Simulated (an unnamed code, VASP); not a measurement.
How long does r²SCANh take for In16AlP16?

The system is a supercell of composition In16AlP16. A run at the r²SCANh level (33 atoms, 1×1×1 k mesh) finished in 23 min in VASP, with 4 MPI ranks on an Intel Xeon Platinum 8259CL (Cascade Lake).

Cell: 33 atoms, edges of 10.233 Å, angles of 109.5°, 25.00 Å³ per atom. Single points with forces, stress and populations, computed with VASP 6.6.1. Settings: a 1×1×1 k mesh; spin-polarised; total moment held.

Method   Basis                      Pressure (GPa)  Largest force (eV/Å)  Net moment (μB)  Wall time  Hardware                                                Notes
PBE      PAW (Al, In_d, P), 400 eV  3.9             0.020                 1.00             8.2 min    1 MPI rank, Intel Xeon
r²SCANh  PAW (Al, In_d, P), 440 eV  1.5             0.192                 1.00             23 min     4 MPI ranks, Intel Xeon Platinum 8259CL (Cascade Lake)  PRECFOCK = Fast

No cost ratio is given, since the runs differ in hardware and settings. The time of r²SCANh includes a first step with PBE, which took 3.1 min.

Cell: 33 atoms, edges of 10.233 Å, angles of 109.5°, 25.00 Å³ per atom. Its atoms' positions may differ from those above. Single points with forces, computed with the unnamed code. Settings: spin-polarised; total moment held. Hardware for each run: 8 threads of an Arm Neoverse V1.

Method  Basis                         k mesh         Gap (eV)  Largest force (eV/Å)  Net moment (μB)
PBE     PAW (an earlier set), 420 eV  2×2×2 shifted  none      0.487                 1.00
r²SCAN  PAW (an earlier set), 500 eV  1×1×1 shifted  0.20      0.150                 1.00

Each step of the r²SCANh run was launched with:
    mpirun -np 4 vasp_gam > vasp.out

Each time is the wall time of a single run on a shared host, where other jobs can slow it. The unnamed code was a development build of December 2026. Gaps lie between the cell's highest filled and lowest empty level on the k mesh. The 1×1×1 mesh is coarse, and a denser one would cost more. The results hold for the settings shown, and need not be converged.
